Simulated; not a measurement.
# The cost of calculations on VAl47N48

The system is a supercell of composition VAl47N48 with a charge of +2 per cell. A run at the HSE06 level (96 atoms, 1×1×1 shifted k mesh) needed 40 s, on one NVIDIA H100 GPU and 4 threads of an AMD EPYC 7R13 (Zen 3), building on an earlier run. Every run below took under a minute.

Cell: 96 atoms, edges of 10.843, 10.843 and 10.036 Å, angles of 90°, 90° and 120°, 10.65 Å³ per atom. Single points with forces, run with an electronic-structure code. Settings: no spin polarisation. Each one ran with one NVIDIA H100 GPU and 4 threads of an AMD EPYC 7R13 (Zen 3).

| Method | Basis | k mesh | Gap (eV) | Largest force (eV/Å) | Wall time | Notes |
| --- | --- | --- | --- | --- | --- | --- |
| PBE | PAW, 420 eV | 2×2×2 shifted | 2.01 | 0.033 | 12 s | started from an earlier run; also populations and analysis of states |
| r²SCAN | PAW, 500 eV | 1×1×1 shifted | 2.28 | 0.103 | 2.8 s |  |
| HSE06 | PAW, 420 eV | 1×1×1 shifted | 3.29 | 0.520 | 40 s | started from an earlier run; also populations and analysis of states |

No ratio to PBE is drawn for r²SCAN or HSE06, since the runs differ in settings.

Each time is the wall time of a single run on a host shared with other jobs, which makes it rough. Other jobs may have used the GPU too. The times of the program are those of a development build of December 2026. Gaps lie between the cell's highest filled and lowest empty level on the k mesh. The results hold for the settings shown, and need not be converged.
